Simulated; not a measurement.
# SnGe62 at 2 levels of theory: results, times and hardware

The system is a supercell of composition SnGe62. A run at the HSE06 level (63 atoms, 1×1×1 shifted k mesh) took 71 s, on one NVIDIA H100 GPU and 4 threads of an AMD EPYC 7R13 (Zen 3). Every run below took under five minutes.

Cell: 63 atoms, edges of 11.351 Å, angles of 90°, 23.22 Å³ per atom. Single point with forces, populations and analysis of states, computed with an electronic-structure code. Settings: plane waves to 420 eV with PAW; a 1×1×1 shifted k mesh; no spin polarisation; symmetry off. HSE06 took 71 s on one NVIDIA H100 GPU and 4 threads of an AMD EPYC 7R13 (Zen 3). Result: largest force 0.148 eV/Å.

At one k point in this cell, the results of HSE06 may be off.

Starting cell: 63 atoms, edges of 11.351 Å, angles of 90°, 23.22 Å³ per atom. Its atoms' positions may differ from those above. Relaxation of the atoms, computed with an electronic-structure code. Further output: populations and fields on a grid. Settings: plane waves to 420 eV with PAW; a 1×1×1 shifted k mesh; no spin polarisation; symmetry off. PBEsol took 18 s on one NVIDIA H100 GPU and 4 threads of an AMD EPYC 7R13 (Zen 3). Result: gap 0.52 eV.

The HSE06 run was launched with `dft run in.yaml --threads 4 --pin off --max-ram 42750MiB --runs-dir r --events-out ev --progress --plain --backend cuda --devices 0, --max-vram 37GiB`.

Each time is the wall time of a single run on a host shared with other jobs, which makes it rough. Other jobs may have used the GPU too. The times of the program are those of a development build of December 2026. Gaps lie between the cell's highest filled and lowest empty level on the k mesh. The results hold for the settings shown, and need not be converged.
